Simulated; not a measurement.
# Si30O at 3 levels of theory: results, times and hardware

The system is a supercell of composition Si30O with a charge of −1 per cell. A run at the HSE06 level (31 atoms, 1×1×1 shifted k mesh) finished in 36 s, on 8 threads of an Intel Xeon Platinum 8488C (Sapphire Rapids), building on an earlier run.

Cell: 31 atoms, edges of 9.474 Å, angles of 109.5°, 21.12 Å³ per atom. Single points with forces, run with an electronic-structure code. Settings: a 1×1×1 shifted k mesh; spin-polarised; total moment held. Each run used 8 threads of an Intel Xeon Platinum 8488C (Sapphire Rapids).

| Method | Basis | Gap (eV) | Largest force (eV/Å) | Net moment (μB) | Wall time | Notes |
| --- | --- | --- | --- | --- | --- | --- |
| PBE | PAW (an earlier set), 550 eV | 0.16 | 0.026 | 1.00 | 5.5 s |  |
| r²SCAN | PAW (an earlier set), 500 eV | 0.37 | 0.311 | 1.00 | 9.1 s |  |
| HSE06 | PAW (an earlier set), 420 eV | 0.71 | 0.391 | 1.00 | 36 s | started from an earlier run; also populations, field gradients and analysis of states |

No ratio to PBE is drawn for r²SCAN or HSE06, since the runs differ in settings. At one k point in this cell, the results of HSE06 may be off.

The HSE06 run was launched with `dft run input.yaml --threads 8 --pin off --max-ram 18841MiB --backend cpu --events-out ev --progress --plain --runs-dir out`.

Times are wall-clock times, each measured once on a shared host, where other jobs can slow it. The program was a development build of December 2026, and later builds may differ in speed. With spin, its times can include a search for a lower state. Gaps lie between the cell's highest filled and lowest empty level on the k mesh. The 1×1×1 mesh is coarse, and a denser one would cost more. The results hold for the settings shown, and need not be converged.
